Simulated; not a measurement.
# C2H12CuNSSi2: results and run times by method

C2H12CuNSSi2 has 19 atoms, and is taken here as neutral and with spin multiplicity 1. A run at the CCSD(T)/def2-SVP level (187 basis functions) finished in 1.8 min, on 4 threads of an Arm Neoverse V1, building on an earlier run. Every run below took under five minutes.

Neighbour distances include: Cu–S 2.15 Å, Cu–Si 2.98 Å, Cu–N 1.83 Å, C–S 1.82 Å. Single points, computed with an electronic-structure code. Settings: no search from other starts. Each one ran with 4 threads of an Arm Neoverse V1.

| Method | Basis | Energy (hartree) | Correlation energy (hartree) | HOMO–LUMO gap (eV) | Dipole (D) | Wall time | Notes |
| --- | --- | --- | --- | --- | --- | --- | --- |
| PBE-D4 | def2-TZVP (321 functions) | −2755.15792 | – | 3.36 | – | 6.5 s | started from an earlier run |
| revPBE-D4 | def2-TZVP (321 functions) | −2755.75816 | – | 3.38 | – | 6.0 s | started from an earlier run |
| r²SCAN-D4 | def2-TZVP (321 functions) | −2755.87955 | – | 3.78 | 7.82 | 15 s | started from an earlier run; also forces |
| HF | 6-31G (117 functions) | −2750.98120 | – | 11.07 | – | 1.6 s |  |
| B3LYP-D4 | 6-31G (117 functions) | −2755.56083 | – | 4.73 | – | 3.2 s |  |
| LC-ωPBE | def2-TZVP (321 functions) | −2755.46177 | – | 10.35 | – | 8.0 s | started from an earlier run |
| PBE0-D4 | def2-TZVP (321 functions) | −2755.26087 | – | 5.47 | – | 13 s | started from an earlier run |
| MP2 | def2-TZVP (321 functions) | −2753.07777 | −1.43671 | – | – | 13 s | 27 frozen orbitals; started from an earlier run |
| RPA@PBE | def2-TZVP (321 functions) | −2753.76676 | −2.25711 | – | – | 18 s | 27 frozen orbitals; started from an earlier run |
| CCSD(T) | def2-SVP (187 functions) | −2752.14273 | −1.23055 | – | – | 1.8 min | 27 frozen orbitals; started from an earlier run |

On like hardware and at like settings, B3LYP-D4/6-31G took about 2.0 times as long as HF/6-31G. No ratio to HF/6-31G is drawn for the other higher levels, since the runs differ in settings.

The CCSD(T)/def2-SVP run was launched with `dft run in.yaml --threads 4 --pin off --events-out ev --progress --plain --max-ram 4787MiB`.

Times are wall-clock times, each measured once on a shared host, where other jobs can slow it. The program was a development build of December 2026, and later builds may differ in speed. The results hold for the settings shown, and need not be converged.
